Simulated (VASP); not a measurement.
Ba4O5: results and run times by method

The system is a slab of composition Ba4O5. A run at the SCAN level (9 atoms, 5×5×1 k mesh) took 18 min in VASP, with 4 MPI ranks on an Intel Xeon Platinum 8488C (Sapphire Rapids).

Cell: 9 atoms, edges of 3.882, 3.882 and 27.679 Å, angles of 90°, 90° and 120°. Single point with forces and stress, run with VASP 6.6.1. Settings: plane waves to 520 eV with PAW (Ba_sv, O); a 9×9×1 k mesh; no spin polarisation. PBEsol took 6.0 min with 1 MPI rank on an AMD EPYC 7R13 (Zen 3). Result: no gap, largest force 0.309 eV/Å.

Another structure of this composition: 9 atoms, edges of 3.889, 3.889 and 27.702 Å, angles of 90°, 90° and 120°. Single point with forces, computed with VASP 6.6.1. Settings: plane waves to 710 eV with PAW (Ba_sv, O); a 5×5×1 k mesh; no spin polarisation. SCAN took 18 min with 4 MPI ranks on an Intel Xeon Platinum 8488C (Sapphire Rapids). Result: no gap, largest force 2.457 eV/Å.

The forces show that the atoms are well away from equilibrium.

The SCAN run was launched with:
    mpirun -np 4 vasp_std > vasp.out

Times are wall-clock times, each measured once on a shared host, where other jobs can slow it. The results hold for the settings shown, and need not be converged.
